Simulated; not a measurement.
# The cost of calculations on C4H14NSbSi

C4H14NSbSi (SMILES C[CH2][Sb]([SiH3])[N](C)C) has 21 atoms, and is taken here as neutral and with spin multiplicity 1. A run at the CCSD(T)/def2-TZVPP level (443 basis functions) took 20 s, on one NVIDIA H100 GPU and 4 threads of an AMD EPYC 7R13 (Zen 3). Every run below took under a minute.

Neighbour distances include: Si–Sb 2.58 Å, Sb–N 2.08 Å, C–Sb 2.17 Å, C–N 1.45 Å. Single points, run with an electronic-structure code. Settings: core potential. Hardware for each run: one NVIDIA H100 GPU and 4 threads of an AMD EPYC 7R13 (Zen 3).

| Method | Basis | Energy (hartree) | Correlation energy (hartree) | HOMO–LUMO gap (eV) | Dipole (D) | Wall time | Notes |
| --- | --- | --- | --- | --- | --- | --- | --- |
| BLYP-D4 | def2-TZVPP (443 functions) | −745.28541 | – | 3.19 | – | 2.2 s |  |
| revPBE-D4 | def2-TZVPP (443 functions) | −745.39648 | – | 3.23 | – | 2.2 s |  |
| B97M-V | def2-TZVPP (443 functions) | −745.34269 | – | 3.58 | – | 3.2 s |  |
| r²SCAN-D4 | def2-TZVPP (443 functions) | −745.36116 | – | 3.55 | 0.98 | 3.0 s | also forces |
| CAM-B3LYP-D4 | def2-TZVPP (443 functions) | −745.30949 | – | 7.30 | – | 2.3 s |  |
| HSE06-D4 | def2-TZVPP (443 functions) | −745.03577 | – | 4.32 | – | 2.5 s |  |
| PBE0-D4 | def2-TZVPP (443 functions) | −745.05870 | – | 5.08 | – | 2.1 s |  |
| PBE-QIDH | def2-TZVPP (443 functions) | −744.73064 | – | – | – | 2.7 s | 14 frozen orbitals |
| MP2 | def2-QZVPP (857 functions) | −744.07068 | −1.72382 | – | – | 5.5 s | 14 frozen orbitals |
| RPA@PBE | def2-TZVPP (443 functions) | −744.54176 | −2.30432 | – | – | 3.9 s | 14 frozen orbitals |
| CCSD(T) | def2-TZVPP (443 functions) | −743.86089 | −1.53566 | – | – | 20 s | 14 frozen orbitals |

No ratio to BLYP-D4/def2-TZVPP is drawn for the higher levels, because of different settings or a GPU on a shared host.

The CCSD(T)/def2-TZVPP run was launched with `dft run in.yaml --threads 4 --pin off --events-out ev --progress --plain --max-ram 63488MiB --backend cuda --devices 0, --max-vram 37GiB`.

Times are wall-clock times, each measured once on a host shared with other jobs, which makes it rough. Other jobs may have used the GPU too. The program was a development build of December 2026, and later builds may differ in speed. Unless noted, its times include a search for a lower state from other starts. Results belong to these settings; their convergence is not shown here.
